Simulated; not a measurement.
# Timings for Cs2KCoF6: PBE and r²SCAN

The system is a crystal of composition Cs2KCoF6. A run at the r²SCAN level (10 atoms, 6×6×6 k mesh) finished in 70 s, on 2 threads of an Arm Neoverse N1.

Cell: 10 atoms, space group Fm-3m, edges of 6.390 Å, angles of 60°, 18.45 Å³ per atom. Single points with forces and stress, run with an electronic-structure code.
- PBE (plane waves to 420 eV with PAW; 4×4×4 mesh; spin-polarised; also populations): 21 s on 1 thread of an Arm Neoverse V1; no gap, pressure 4.1 GPa, largest force 1.117 eV/Å, net moment 4.00 μB
- r²SCAN (plane waves to 500 eV with PAW; 6×6×6 mesh; no spin polarisation; also Bader charges and fields on a grid): 70 s on 2 threads of an Arm Neoverse N1; gap 2.50 eV, pressure −3.0 GPa, largest force 0.431 eV/Å

No ratio is drawn from the two times, since the runs differ in hardware and settings.

The r²SCAN run was launched with `dft run input.yaml --threads 2 --pin off --max-ram 4096MiB --backend cpu --events-out ev --progress --plain --runs-dir out`.

Each time is the wall time of a single run on a host shared with other jobs, which makes it rough. The times of the program are those of a development build of December 2026. Gaps are read on the k mesh, which can miss the band edges. Results belong to these settings; their convergence is not shown here.
